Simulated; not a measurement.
# What r²SCAN and B3LYP cost for CH7BFNO

CH7BFNO has 12 atoms, and is taken here as neutral and with spin multiplicity 1. A geometry optimisation at the B3LYP/cc-pVDZ level (105 basis functions) needed 85 s, on 2 threads of an Arm Neoverse V2.

Neighbour distances at the start include: B–F 1.34 Å, B–O 1.38 Å, C–N 1.46 Å, O–H 0.97 Å. No bond of normal length joins BH2OF and CH5N, which come within 2.22 Å. Geometry optimisation, computed with an electronic-structure code. Settings: cc-pVDZ (105 functions). B3LYP took 85 s on 2 threads of an Arm Neoverse V2. Result: energy −297.11695 hartree, dipole 4.46 D.

Neighbour distances at the start include: B–F 1.34 Å, B–O 1.35 Å, C–N 1.46 Å, O–H 0.97 Å. No bond of normal length joins BH2OF and CH5N, which come within 2.13 Å. Geometry optimisation, computed with an electronic-structure code. Settings: 6-31G* (89 functions). r²SCAN-D4 took 45 s on 2 threads of an Arm Neoverse V2. Result: energy −296.92973 hartree, dipole 4.93 D.

The B3LYP/cc-pVDZ run was launched with `dft run input.yaml --threads 2 --pin off --max-ram 3072MiB --backend cpu --events-out ev --progress --plain --runs-dir out`.

Each time is the wall time of a single run on a host shared with other jobs, which makes it rough. The times of the program are those of a development build of December 2026. Unless noted, its times include a search for a lower state from other starts. Results belong to these settings; their convergence is not shown here.
